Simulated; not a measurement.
# How long does CCSD(T) take for GaSiNH2ClF?

GaSiNH2ClF (SMILES F[SiH](Cl)[NH][Ga]) has 7 atoms, and is taken here as neutral and with spin multiplicity 1. A run at the CCSD(T)/def2-SVP level (106 basis functions) finished in 5.4 s, on 2 threads of an Intel Xeon 6975P-C (Granite Rapids). Every run below took under ten seconds.

Neighbour distances include: Ga–N 1.92 Å, Si–Cl 2.07 Å, Si–F 1.64 Å, Si–N 1.70 Å. Single points, computed with an electronic-structure code. Each one ran with 2 threads of an Intel Xeon 6975P-C (Granite Rapids).

| Method | Basis | Energy (hartree) | Correlation energy (hartree) | HOMO–LUMO gap (eV) | Dipole (D) | Wall time | Notes |
| --- | --- | --- | --- | --- | --- | --- | --- |
| PBE0 | def2-TZVPD (238 functions) | −2829.93208 | – | 5.60 | 2.58 | 6.6 s | also forces |
| MP2 | def2-TZVPP (222 functions) | −2827.97753 | −0.96275 | – | – | 3.9 s | 21 frozen orbitals |
| CCSD(T) | def2-SVP (106 functions) | −2827.11159 | −0.81131 | – | – | 5.4 s | 21 frozen orbitals |

No ratio to PBE0/def2-TZVPD is drawn for MP2/def2-TZVPP or CCSD(T)/def2-SVP, since the runs differ in settings.

Another geometry was used too. Neighbour distances include: Ga–N 2.05 Å, Si–Cl 2.01 Å, Si–F 1.68 Å, Si–N 1.68 Å. Single point, computed with an electronic-structure code. Settings: def2-SVP (106 functions); no search from other starts. r²SCAN-D4 took 1.0 s on 2 threads of an Intel Xeon 6975P-C (Granite Rapids). Result: energy −2829.76813 hartree, HOMO–LUMO gap 4.58 eV.

The CCSD(T)/def2-SVP run was launched with `dft run input.yaml --threads 2 --pin off --max-ram 4350MiB --events-out events.jsonl --progress --plain --runs-dir runs`.

Times are wall-clock times, each measured once on a shared host, where other jobs can slow it. The times of the program are those of a development build of December 2026. Unless noted, its times include a search for a lower state from other starts. The results hold for the settings shown, and need not be converged.
